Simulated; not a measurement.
Timings for C2H2AlF: r²SCAN, CCSD(T) and more

C2H2AlF (SMILES C=[C][Al+][F]) has 6 atoms, and is taken here with a charge of +1 and with spin multiplicity 2. A run at the CCSD(T)/def2-SVP level (70 basis functions) needed 3.6 s, on 2 threads of an Intel Xeon Platinum 8375C (Ice Lake). Every run below took under ten seconds.

Neighbour distances: Al–F 1.62 Å, Al–C 1.81 Å, C–C 1.30 Å, C–H 1.09 Å. Single points, run with an electronic-structure code. Settings: unrestricted. Hardware for each run: 2 threads of an Intel Xeon Platinum 8375C (Ice Lake).

Method   Basis                       Energy (hartree)  Correlation energy (hartree)  Wall time  Notes
MP2      def2-TZVPP (163 functions)  −418.63674        −0.57184                      5.1 s      8 frozen orbitals
CCSD(T)  def2-SVP (70 functions)     −418.25882        −0.49708                      3.6 s      8 frozen orbitals

No cost ratio is given, since the runs differ in settings. ⟨S²⟩ of the unrestricted determinant reaches 0.91, against 0.75 for a pure spin state.

Another geometry was used too. Neighbour distances: Al–F 1.63 Å, Al–C 1.94 Å, C–C 1.28 Å, C–H 1.09 Å. Single point, run with an electronic-structure code. Settings: def2-SVP (70 functions); unrestricted; no search from other starts. r²SCAN-D4 took 1.3 s on 2 threads of an Intel Xeon Platinum 8375C (Ice Lake). Result: energy −419.02671 hartree.

The CCSD(T)/def2-SVP run was launched with:
    dft run input.yaml --threads 2 --pin off --max-ram 4350MiB --events-out events.jsonl --progress --plain --runs-dir runs

Times are wall-clock times, each measured once on a host shared with other jobs, which makes it rough. The times of the program are those of a development build of December 2026. Unless noted, its times include a search for a lower state from other starts. The results hold for the settings shown, and need not be converged.
